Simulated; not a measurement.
# Timings for CH2FOSe: HF and r²SCAN

CH2FOSe (SMILES O[CH][Se]F) has 6 atoms, and is taken here as neutral and with spin multiplicity 2. A run at the r²SCAN-D4/def2-SVP level (84 basis functions) finished in 2.2 s, on 2 threads of an Arm Neoverse V1.

Neighbour distances include: Se–F 1.99 Å, C–Se 1.79 Å, C–O 1.35 Å, O–H 0.96 Å. Single points, computed with an electronic-structure code. Settings: unrestricted. Each run used 2 threads of an Arm Neoverse V1.

| Method | Basis | Energy (hartree) | Wall time | Notes |
| --- | --- | --- | --- | --- |
| r²SCAN-D4 | def2-SVP (84 functions) | −2615.27260 | 2.2 s | no search from other starts |
| HF | STO-3G (35 functions) | −2583.89060 | 0.79 s |  |

No cost ratio is given, since the runs differ in settings. ⟨S²⟩ of the unrestricted determinant reaches 1.14, against 0.75 for a pure spin state.

The r²SCAN-D4/def2-SVP run was launched with `dft run input.yaml --threads 2 --pin off --max-ram 4350MiB --events-out events.jsonl --progress --plain --runs-dir runs`.

Each time is the wall time of a single run on a shared host, where other jobs can slow it. The times of the program are those of a development build of December 2026. Unless noted, its times include a search for a lower state from other starts. The results hold for the settings shown, and need not be converged.
